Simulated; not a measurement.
# The cost of calculations on Mn7Cu9As8

The system is a periodic cell of composition Mn7Cu9As8. A relaxation of the atoms and part of the cell at the r²SCAN level (24 atoms, 4×4×4 k mesh) needed 13 min, on 16 threads of an Arm Neoverse N1.

Starting cell: 24 atoms, space group P4mm, edges of 7.600, 7.600 and 6.268 Å, angles of 90°, 15.08 Å³ per atom. Relaxation of the atoms and part of the cell, run with an electronic-structure code. Further output: populations. Settings: plane waves to 500 eV with PAW; a 4×4×4 k mesh; spin-polarised. r²SCAN took 13 min on 16 threads of an Arm Neoverse N1. Result: relaxed volume 15.00 Å³/atom, no gap, net moment 4.85 μB.

Starting cell: 24 atoms, space group P4mm, edges of 7.765, 7.765 and 6.317 Å, angles of 90°, 15.87 Å³ per atom. Relaxation of the atoms and part of the cell, computed with an electronic-structure code. Further output: populations. Settings: plane waves to 420 eV with PAW; a 4×4×4 k mesh; spin-polarised. PBE+U (U = 2 eV on Mn) took 11 min on 16 threads of an Arm Neoverse N1. Result: relaxed volume 15.69 Å³/atom, no gap, net moment 4.91 μB.

The r²SCAN run was launched with `dft run input.yaml --threads 16 --pin off --max-ram 24576MiB --backend cpu --events-out ev --progress --plain --runs-dir out`.

Each time is the wall time of a single run on a host shared with other jobs, which makes it rough. The times of the program are those of a development build of December 2026. With spin, its times can include a search for a lower state. Some runs may not have reached the lowest state. Results belong to these settings; their convergence is not shown here.
